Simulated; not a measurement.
# Li16LaNb15O47: results and run times by method

The system is a supercell of composition Li16LaNb15O47 with a charge of −1 per cell. A run at the HSE06 level (79 atoms, 1×1×1 k mesh) needed 3.6 min, on 8 threads of an Intel Xeon Platinum 8259CL (Cascade Lake), building on an earlier run.

Cell: 79 atoms, edges of 11.101 Å, angles of 55.7°, 11.04 Å³ per atom. Single points with forces, run with an electronic-structure code. Settings: spin-polarised; total moment held. Hardware for each run: 8 threads of an Intel Xeon Platinum 8259CL (Cascade Lake).

| Method | Basis | k mesh | Gap (eV) | Largest force (eV/Å) | Net moment (μB) | Wall time | Notes |
| --- | --- | --- | --- | --- | --- | --- | --- |
| PBE | PAW (an earlier set), 420 eV | 2×2×2 shifted | 0.42 | 0.206 | 1.00 | 90 s | started from an earlier run; also populations, field gradients and analysis of states |
| r²SCAN | PAW (an earlier set), 500 eV | 1×1×1 | 0.67 | 0.309 | 1.00 | 37 s |  |
| HSE06 | PAW (an earlier set), 420 eV | 1×1×1 | 1.31 | 0.811 | 1.00 | 3.6 min | started from an earlier run; also populations, field gradients and analysis of states |

No ratio to PBE is drawn for r²SCAN or HSE06, since the runs differ in settings.

The HSE06 run was launched with `dft run input.yaml --threads 8 --pin off --max-ram 18841MiB --backend cpu --events-out ev --progress --plain --runs-dir out`.

Times are wall-clock times, each measured once on a host shared with other jobs, which makes it rough. The times of the program are those of a development build of December 2026. With spin, its times can include a search for a lower state. Gaps lie between the cell's highest filled and lowest empty level on the k mesh. The 1×1×1 mesh is coarse, and a denser one would cost more. The results hold for the settings shown, and need not be converged.
